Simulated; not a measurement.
# C3H6N2: results and run times by method

C3H6N2 (SMILES N=C1CC1N) has 11 atoms, and is taken here as neutral and with spin multiplicity 1. A run at the CCSD(T)/def2-TZVPP level (239 basis functions) needed 2.0 min, on 4 threads of an Arm Neoverse V2. Every run below took under five minutes.

Neighbour distances: C–N 1.25 to 1.44 Å, C–C 1.46 to 1.54 Å, N–H 1.01 to 1.02 Å, C–H 1.09 Å. Single points, computed with an electronic-structure code. Hardware for each run: 4 threads of an Arm Neoverse V2.

| Method | Basis | Energy (hartree) | Correlation energy (hartree) | HOMO–LUMO gap (eV) | Dipole (D) | Wall time | Notes |
| --- | --- | --- | --- | --- | --- | --- | --- |
| LDA | def2-TZVPP (239 functions) | −225.46411 | – | 3.50 | – | 1.1 s |  |
| revPBE-D4 | def2-TZVPP (239 functions) | −227.40871 | – | 3.65 | – | 1.9 s |  |
| B97M-V | def2-TZVPP (239 functions) | −227.43068 | – | 4.35 | – | 8.0 s |  |
| r²SCAN-D4 | def2-TZVPP (239 functions) | −227.31344 | – | 4.08 | 1.41 | 4.2 s | also forces |
| BHLYP-D4 | def2-TZVPP (239 functions) | −227.30814 | – | 8.58 | – | 2.4 s |  |
| HSE06-D4 | def2-TZVPP (239 functions) | −227.17043 | – | 5.27 | – | 2.4 s |  |
| PBE0-D4 | def2-TZVPP (239 functions) | −227.18338 | – | 6.06 | – | 2.3 s |  |
| PBE-QIDH | def2-TZVPP (239 functions) | −227.13822 | – | – | – | 4.8 s | 5 frozen orbitals |
| MP2 | def2-QZVPP (465 functions) | −226.97028 | −0.95994 | – | – | 21 s | 5 frozen orbitals |
| RPA@PBE | def2-TZVPP (239 functions) | −227.38858 | −1.43757 | – | – | 4.7 s | 5 frozen orbitals |
| CCSD(T) | def2-TZVPP (239 functions) | −226.97142 | −0.97140 | – | – | 2.0 min | 5 frozen orbitals |

At the same numerical settings on the same kind of machine, PBE-QIDH/def2-TZVPP took about 4.3 times as long as LDA/def2-TZVPP, RPA@PBE/def2-TZVPP about 4.3 times and CCSD(T)/def2-TZVPP about 110 times. No ratio to LDA/def2-TZVPP is drawn for r²SCAN-D4/def2-TZVPP or MP2/def2-QZVPP, since the runs differ in settings.

The CCSD(T)/def2-TZVPP run was launched with `dft run in.yaml --threads 4 --pin off --events-out ev --progress --plain --max-ram 10444MiB`.

Each time is the wall time of a single run on a shared host, where other jobs can slow it. The times of the program are those of a development build of December 2026. Unless noted, its times include a search for a lower state from other starts. The results hold for the settings shown, and need not be converged.
